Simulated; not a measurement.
# C4H12BN at 3 levels of theory: results, times and hardware

C4H12BN (SMILES CB(N)C(C)C) has 18 atoms, and is taken here as neutral and with spin multiplicity 1. A run at the CCSD(T)/def2-SVP level (144 basis functions) took 25 s, on 4 threads of an Arm Neoverse V1. Every run below took under a minute.

Neighbour distances include: C–C 1.53 Å, B–N 1.40 Å, B–C 1.58 to 1.60 Å, N–H 1.01 Å. Single points, computed with an electronic-structure code. Each run used 4 threads of an Arm Neoverse V1.

| Method | Basis | Energy (hartree) | Correlation energy (hartree) | Wall time | Notes |
| --- | --- | --- | --- | --- | --- |
| MP2 | def2-TZVPP (354 functions) | −238.77433 | −1.02835 | 7.8 s | 6 frozen orbitals |
| CCSD(T) | def2-SVP (144 functions) | −238.42990 | −0.94398 | 25 s | 6 frozen orbitals |

No ratio is drawn from the two times, since the runs differ in settings.

Another geometry was used too. Neighbour distances include: C–C 1.53 to 1.54 Å, B–N 1.38 Å, B–C 1.59 to 1.61 Å, N–H 1.01 Å. Single point, run with an electronic-structure code. Settings: def2-SVP (144 functions); no search from other starts. r²SCAN-D4 took 1.6 s on 4 threads of an Arm Neoverse V1. Result: energy −238.98766 hartree.

The CCSD(T)/def2-SVP run was launched with `dft run input.yaml --threads 4 --pin off --max-ram 7830MiB --events-out events.jsonl --progress --plain --runs-dir runs`.

Times are wall-clock times, each measured once on a host shared with other jobs, which makes it rough. The times of the program are those of a development build of December 2026. Unless noted, its times include a search for a lower state from other starts. Results belong to these settings; their convergence is not shown here.
